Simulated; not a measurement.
# The cost of calculations on Al2SiH5OF

Al2SiH5OF (SMILES [F][Al]([SiH3])[O][AlH2]) has 10 atoms, and is taken here as neutral and with spin multiplicity 1. A run at the CCSD(T)/def2-SVP level (107 basis functions) needed 8.4 s, on 2 threads of an Intel Xeon Platinum 8488C (Sapphire Rapids). Every run below took under ten seconds.

Neighbour distances include: Al–Si 2.43 Å, Al–F 1.67 Å, Al–O 1.69 to 1.70 Å, Si–H 1.50 Å. Single points, computed with an electronic-structure code. Hardware for each run: 2 threads of an Intel Xeon Platinum 8488C (Sapphire Rapids).
- PBE0 (def2-TZVPD, 254 functions; also forces): 9.3 s; energy −952.17207 hartree, HOMO–LUMO gap 7.08 eV, dipole 1.48 D
- MP2 (def2-TZVPP, 258 functions; 17 frozen orbitals): 7.5 s; energy −951.04506 hartree, correlation energy −0.76545 hartree
- CCSD(T) (def2-SVP, 107 functions; 17 frozen orbitals): 8.4 s; energy −950.43248 hartree, correlation energy −0.65177 hartree

No ratio to PBE0/def2-TZVPD is drawn for MP2/def2-TZVPP or CCSD(T)/def2-SVP, since the runs differ in settings.

Another geometry was used too. Neighbour distances include: Al–Si 2.40 Å, Al–F 1.66 Å, Al–O 1.68 to 1.70 Å, Si–H 1.47 to 1.48 Å. Single point, computed with an electronic-structure code. Settings: def2-SVP (107 functions); no search from other starts. r²SCAN-D4 took 1.4 s on 2 threads of an Intel Xeon Platinum 8488C (Sapphire Rapids). Result: energy −952.04670 hartree, HOMO–LUMO gap 5.23 eV.

The CCSD(T)/def2-SVP run was launched with `dft run input.yaml --threads 2 --pin off --max-ram 4350MiB --events-out events.jsonl --progress --plain --runs-dir runs`.

Each time is the wall time of a single run on a shared host, where other jobs can slow it. The program was a development build of December 2026, and later builds may differ in speed. Unless noted, its times include a search for a lower state from other starts. The results hold for the settings shown, and need not be converged.
